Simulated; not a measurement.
Timings for C2H8AlN: LC-ωPBE and r²SCAN50

C2H8AlN has 12 atoms, and is taken here with a charge of −1 and with spin multiplicity 2. A run at the r²SCAN50-D4/ANO-RCC-VTZP level (236 basis functions) took 7.5 min, on 2 threads of an Intel Xeon Platinum 8223CL. Every run below took under ten minutes.

Neighbour distances include: Al–N 2.00 Å, Al–C 1.95 to 1.96 Å, C–N 1.53 Å, Al–H 1.59 Å. Single point with forces, run with an electronic-structure code. Settings: def2-mTZVP (103 functions); restricted open-shell. LC-ωPBE took 8.0 s on 2 threads of an Intel Xeon Platinum 8223CL. Result: energy −378.00475 hartree.

Another geometry was used too. Neighbour distances include: Al–N 2.24 Å, Al–C 2.19 Å, C–N 1.71 Å, Al–H 1.78 Å. The geometry need not be a minimum. Single point with forces, computed with an electronic-structure code. Settings: ANO-RCC-VTZP (236 functions); unrestricted; no search from other starts. r²SCAN50-D4 took 7.5 min on 2 threads of an Intel Xeon Platinum 8223CL. Result: energy −378.49060 hartree.

The r²SCAN50-D4/ANO-RCC-VTZP run was launched with:
    dft run in.yaml --threads 2 --pin off --events-out ev --progress --plain --max-ram 4352MiB

Times are wall-clock times, each measured once on a host shared with other jobs, which makes it rough. The program was a development build of December 2026, and later builds may differ in speed. Unless noted, its times include a search for a lower state from other starts. Results belong to these settings; their convergence is not shown here.
